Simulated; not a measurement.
# GaSiH3Cl: results and run times by method

GaSiH3Cl (SMILES [SiH][GaH2-][Cl]) has 6 atoms, and is taken here with a charge of −1 and with spin multiplicity 3, which need not be its ground state. A run at the r²SCAN-D4/def2-SVPD level (113 basis functions) needed 1.8 s, on 2 threads of an Intel Xeon 6975P-C (Granite Rapids).

Neighbour distances: Ga–Cl 2.14 Å, Ga–Si 2.34 Å, Ga–H 1.58 Å, Si–H 1.49 Å. Single points, computed with an electronic-structure code. Settings: unrestricted. Hardware for each run: 2 threads of an Intel Xeon 6975P-C (Granite Rapids).

| Method | Basis | Energy (hartree) | Wall time | Notes |
| --- | --- | --- | --- | --- |
| r²SCAN-D4 | def2-SVPD (113 functions) | −2675.85070 | 1.8 s | no search from other starts |
| HF | STO-3G (39 functions) | −2642.77409 | 1.4 s |  |

No cost ratio is given, since the runs differ in settings.

The r²SCAN-D4/def2-SVPD run was launched with `dft run input.yaml --threads 2 --pin off --max-ram 4350MiB --events-out events.jsonl --progress --plain --runs-dir runs`.

Each time is the wall time of a single run on a host shared with other jobs, which makes it rough. The times of the program are those of a development build of December 2026. Unless noted, its times include a search for a lower state from other starts. The results hold for the settings shown, and need not be converged.
